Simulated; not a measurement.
# Timings for ZrIn31O48: PBEsol and HSE06

The system is a supercell of composition ZrIn31O48 with a charge of +1 per cell. A run at the HSE06 level (80 atoms, 1×1×1 shifted k mesh) finished in 25 s, on one NVIDIA GB200 GPU and 8 threads of an Arm Neoverse V2. Every run below took under a minute.

Cell: 80 atoms, edges of 10.161 Å, angles of 90°, 13.12 Å³ per atom. Single point with forces, populations and analysis of states, computed with an electronic-structure code. Settings: plane waves to 420 eV with PAW; a 1×1×1 shifted k mesh; no spin polarisation; symmetry off. HSE06 took 25 s on one NVIDIA GB200 GPU and 8 threads of an Arm Neoverse V2. Result: gap 3.68 eV, largest force 0.064 eV/Å.

Starting cell: 80 atoms, edges of 10.161 Å, angles of 90°, 13.12 Å³ per atom. Its atoms' positions may differ from those above. Relaxation of the atoms, computed with an electronic-structure code. Further output: populations. Settings: plane waves to 420 eV with PAW; a 1×1×1 shifted k mesh; no spin polarisation; symmetry off. PBEsol took 5.0 s on one NVIDIA GB200 GPU and 8 threads of an Arm Neoverse V2. Result: gap 2.18 eV.

The HSE06 run was launched with `dft run in.yaml --threads 8 --pin off --max-ram 118750MiB --runs-dir r --events-out ev --progress --plain --backend cuda --devices 0, --max-vram 170GiB`.

Times are wall-clock times, each measured once on a shared host, where other jobs can slow it. Other jobs may have used the GPU too. The program was a development build of December 2026, and later builds may differ in speed. Gaps lie between the cell's highest filled and lowest empty level on the k mesh. Results belong to these settings; their convergence is not shown here.
